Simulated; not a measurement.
# What PBE and HSE06 cost for MgCd

The system is a crystal of composition MgCd. A run at the HSE06 level (6 atoms, 2×4×4 k mesh) took 62 s, on 4 threads of an AMD EPYC 7R43 (Zen 3). Every run below took under five minutes.

Cell: 6 atoms, space group Amm2, edges of 5.140, 8.076 and 8.076 Å, angles of 22.6°, 90° and 90°, 21.48 Å³ per atom. Single points with forces, stress and fields on a grid, run with an electronic-structure code. Settings: no spin polarisation.

| Method | Basis | k mesh | Gap (eV) | Pressure (GPa) | Largest force (eV/Å) | Wall time | Hardware | Notes |
| --- | --- | --- | --- | --- | --- | --- | --- | --- |
| PBE | PAW, 420 eV | 4×6×6 | none | 1.6 | 0.095 | 7.0 s | 4 threads, AMD EPYC 7R43 (Zen 3) |  |
| r²SCAN | PAW, 500 eV | 6×8×8 | none | −0.1 | 0.025 | 35 s | 4 threads, Arm Neoverse V2 | also bands on a path |
| HSE06 | PAW, 420 eV | 2×4×4 | none | 1.7 | 0.202 | 62 s | 4 threads, AMD EPYC 7R43 (Zen 3) |  |

No ratio to PBE is drawn for r²SCAN or HSE06, since the runs differ in hardware or settings.

Starting cell: 6 atoms, space group Amm2, edges of 5.181, 8.111 and 8.111 Å, angles of 23.1°, 90° and 90°, 22.25 Å³ per atom. Relaxation of cell and atoms, computed with an electronic-structure code. Further output: fields on a grid. Settings: plane waves to 500 eV with PAW; a 4×8×8 k mesh; no spin polarisation. r²SCAN took 1.7 min on 4 threads of an Arm Neoverse V2. Result: relaxed volume 21.48 Å³/atom, no gap.

The HSE06 run was launched with `dft run input.yaml --threads 4 --pin off --max-ram 4608MiB --backend cpu --events-out ev --progress --plain --runs-dir out`.

Each time is the wall time of a single run on a shared host, where other jobs can slow it. The times of the program are those of a development build of December 2026. The 2×4×4 mesh is coarse, and a denser one would cost more. Results belong to these settings; their convergence is not shown here.
